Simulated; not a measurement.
# Si3H5F at 3 levels of theory: results, times and hardware

Si3H5F (SMILES F[SiH]=[SiH][SiH3]) has 9 atoms, and is taken here as neutral and with spin multiplicity 1. A run at the CCSD(T)/def2-SVP level (93 basis functions) needed 16 s, on 1 thread of an Intel Xeon at 2.5 GHz (Skylake/Cascade Lake).

Neighbour distances: Si–Si 2.18 to 2.34 Å, Si–F 1.62 Å, Si–H 1.49 to 1.50 Å. Single points, computed with an electronic-structure code. Each one ran with 1 thread of an Intel Xeon at 2.5 GHz (Skylake/Cascade Lake).

| Method | Basis | Energy (hartree) | Correlation energy (hartree) | Wall time | Notes |
| --- | --- | --- | --- | --- | --- |
| MP2 | def2-TZVPP (227 functions) | −969.82378 | −0.61489 | 24 s | 16 frozen orbitals |
| CCSD(T) | def2-SVP (93 functions) | −969.31645 | −0.54956 | 16 s | 16 frozen orbitals |

No cost ratio is given, since the runs differ in settings.

Another geometry was used too. Neighbour distances: Si–Si 2.23 to 2.32 Å, Si–F 1.63 Å, Si–H 1.47 to 1.50 Å. Single point, run with an electronic-structure code. Settings: def2-SVP (93 functions); no search from other starts. r²SCAN-D4 took 4.2 s on 1 thread of an Intel Xeon at 2.5 GHz (Skylake/Cascade Lake). Result: energy −970.82395 hartree.

The CCSD(T)/def2-SVP run was launched with `dft run input.yaml --threads 1 --pin off --max-ram 2610MiB --events-out events.jsonl --progress --plain --runs-dir runs`.

Each time is the wall time of a single run on a host shared with other jobs, which makes it rough. The times of the program are those of a development build of December 2026. Unless noted, its times include a search for a lower state from other starts. The results hold for the settings shown, and need not be converged.
